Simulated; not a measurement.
# What HF and r²SCAN cost for Si2H2TeF

Si2H2TeF (SMILES F[SiH+][SiH]=[Te]) has 6 atoms, and is taken here with a charge of +1 and with spin multiplicity 1. A run at the r²SCAN-D4/def2-SVP level (86 basis functions) finished in 1.2 s, on 1 thread of an Intel Xeon 6975P-C (Granite Rapids). Every run below took under ten seconds.

Neighbour distances: Si–Te 2.35 Å, Si–Si 2.36 Å, Si–F 1.59 Å, Si–H 1.47 Å. Single points, run with an electronic-structure code. Each one ran with 1 thread of an Intel Xeon 6975P-C (Granite Rapids).
- r²SCAN-D4 (def2-SVP, 86 functions; no search from other starts; core potential): 1.2 s; energy −947.51806 hartree, HOMO–LUMO gap 0.70 eV
- HF (STO-3G, 52 functions): 0.46 s; energy −7217.32277 hartree

No cost ratio is given, since the runs differ in settings.

The r²SCAN-D4/def2-SVP run was launched with `dft run input.yaml --threads 1 --pin off --max-ram 2610MiB --events-out events.jsonl --progress --plain --runs-dir runs`.

Each time is the wall time of a single run on a shared host, where other jobs can slow it. The program was a development build of December 2026, and later builds may differ in speed. Unless noted, its times include a search for a lower state from other starts. Results belong to these settings; their convergence is not shown here.
